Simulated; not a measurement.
How long does r²SCAN take for CH2ClFGaTe?

CH2ClFGaTe has 7 atoms, and is taken here with a charge of +1 and with spin multiplicity 1. A run at the r²SCAN-D4/def2-SVP level (114 basis functions) needed 3.3 s, on 2 threads of an Arm Neoverse V1. Every run below took under ten seconds.

Neighbour distances: Te–Cl 2.29 Å, C–Te 1.96 Å, Ga–F 2.04 Å, C–H 1.08 Å. No bond of normal length joins CH2ClTe and GaF, which come within 2.50 Å. Single points, computed with an electronic-structure code. Hardware for each run: 2 threads of an Arm Neoverse V1.

Method     Basis                     Energy (hartree)  Wall time  Notes
r²SCAN-D4  def2-SVP (114 functions)  −2791.48303       3.3 s      no search from other starts; core potential
HF         STO-3G (66 functions)     −9038.85895       9.3 s

No cost ratio is given, since the runs differ in settings.

The r²SCAN-D4/def2-SVP run was launched with:
    dft run input.yaml --threads 2 --pin off --max-ram 4350MiB --events-out events.jsonl --progress --plain --runs-dir runs

Times are wall-clock times, each measured once on a host shared with other jobs, which makes it rough. The program was a development build of December 2026, and later builds may differ in speed. Unless noted, its times include a search for a lower state from other starts. Results belong to these settings; their convergence is not shown here.
